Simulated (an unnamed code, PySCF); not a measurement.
# What r²SCAN cost for C2H10B3N

C2H10B3N (SMILES BN(B)CBC) has 16 atoms, and is taken here as neutral and with spin multiplicity 1.

Neighbour distances include: C–N 1.47 Å, B–N 1.41 Å, B–C 1.57 to 1.58 Å, C–H 1.09 to 1.10 Å. Single points, run with the unnamed code. Each one ran with 4 threads of an Arm Neoverse V1.
- r²SCAN-D4 (def2-SVP, 134 functions; no search from other starts): 1.7 s; energy −211.25599 hartree
- HF (STO-3G, 40 functions): 0.14 s; energy −207.56974 hartree

No ratio is drawn from the two times, since the runs differ in settings.

Neighbour distances include: C–N 1.47 Å, B–N 1.41 Å, B–C 1.57 to 1.58 Å, C–H 1.09 to 1.10 Å. NMR calculation with field gradients, run with PySCF 2.14.0 (with in-house routines). Settings: pcSseg-1 (152 functions); density fitting; PBE0. Result: mean C shielding 146.2 ppm, mean H shielding 27.51 ppm, HOMO–LUMO gap 6.70 eV.

The r²SCAN-D4/def2-SVP run was launched with `dft run input.yaml --threads 4 --pin off --max-ram 7830MiB --events-out events.jsonl --progress --plain --runs-dir runs`.

Times are wall-clock times, each measured once on a host shared with other jobs, which makes it rough. The unnamed code was a development build of December 2026, and later builds may differ in speed. Unless noted, its times include a search for a lower state from other starts. The results hold for the settings shown, and need not be converged.
